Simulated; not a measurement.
C3H4AlF: results and run times by method

C3H4AlF has 9 atoms, and is taken here with a charge of −1 and with spin multiplicity 2. A run at the CCSD(T)/def2-SVP level (94 basis functions) took 26 s, on 1 thread of an Intel Xeon Platinum 8375C (Ice Lake).

Neighbour distances: Al–F 1.72 Å, Al–C 2.00 to 2.02 Å, C–C 1.23 Å, C–H 1.07 to 1.11 Å. Single points, computed with an electronic-structure code. Settings: def2-SVP (94 functions); unrestricted. Each run used 1 thread of an Intel Xeon Platinum 8375C (Ice Lake).

Method   Energy (hartree)  Correlation energy (hartree)  Wall time  Notes
PBE      −458.39280        –                             2.9 s
HF       −457.07569        –                             3.3 s
B3LYP    −458.81211        –                             4.2 s
MP2      −457.71389        −0.63819                      3.3 s      9 frozen orbitals
CCSD(T)  −457.77134        −0.69565                      26 s       9 frozen orbitals

No ratio to PBE is drawn for B3LYP, MP2 or CCSD(T), because of different settings or searches for a lower state. MP2 gives 92 % of the correlation energy of CCSD(T).

The CCSD(T) run was launched with:
    dft run molecule.yaml --threads 1 --pin off --max-ram 3480MiB --events-out events.jsonl --progress --plain --runs-dir runs

Times are wall-clock times, each measured once on a shared host, where other jobs can slow it. The times of the program are those of a development build of December 2026. Unless noted, its times include a search for a lower state from other starts. The results hold for the settings shown, and need not be converged.
